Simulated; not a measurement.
# MgSi71N96 at 2 levels of theory: results, times and hardware

The system is a supercell of composition MgSi71N96 with a charge of −1 per cell. A run at the HSE06 level (168 atoms, 1×1×1 shifted k mesh) needed 2.3 min, on one NVIDIA GB200 GPU and 8 threads of an Arm Neoverse V2.

Cell: 168 atoms, edges of 15.249, 15.249 and 8.731 Å, angles of 90°, 90° and 120°, 10.47 Å³ per atom. Single point with forces, populations and analysis of states, run with an electronic-structure code. Settings: plane waves to 420 eV with PAW; a 1×1×1 shifted k mesh; spin-polarised; symmetry off. HSE06 took 2.3 min on one NVIDIA GB200 GPU and 8 threads of an Arm Neoverse V2. Result: gap 0.71 eV, largest force 1.855 eV/Å, net moment 1.00 μB.

The forces show that the atoms are well away from equilibrium.

Starting cell: 168 atoms, edges of 15.249, 15.249 and 8.731 Å, angles of 90°, 90° and 120°, 10.47 Å³ per atom. Its atoms' positions may differ from those above. Relaxation of the atoms, run with an electronic-structure code. Further output: populations. Settings: plane waves to 420 eV with PAW; a 1×1×1 shifted k mesh; spin-polarised; symmetry off. PBEsol took 16 s on one NVIDIA GB200 GPU and 8 threads of an Arm Neoverse V2. Result: gap 0.05 eV, net moment 1.00 μB.

The HSE06 run was launched with `dft run in.yaml --threads 8 --pin off --max-ram 118750MiB --runs-dir r --events-out ev --progress --plain --backend cuda --devices 0, --max-vram 170GiB`.

Times are wall-clock times, each measured once on a shared host, where other jobs can slow it. Other jobs may have used the GPU too. The times of the program are those of a development build of December 2026. With spin, its times can include a search for a lower state. Gaps lie between the cell's highest filled and lowest empty level on the k mesh. The 1×1×1 mesh is coarse, and a denser one would cost more. Results belong to these settings; their convergence is not shown here.
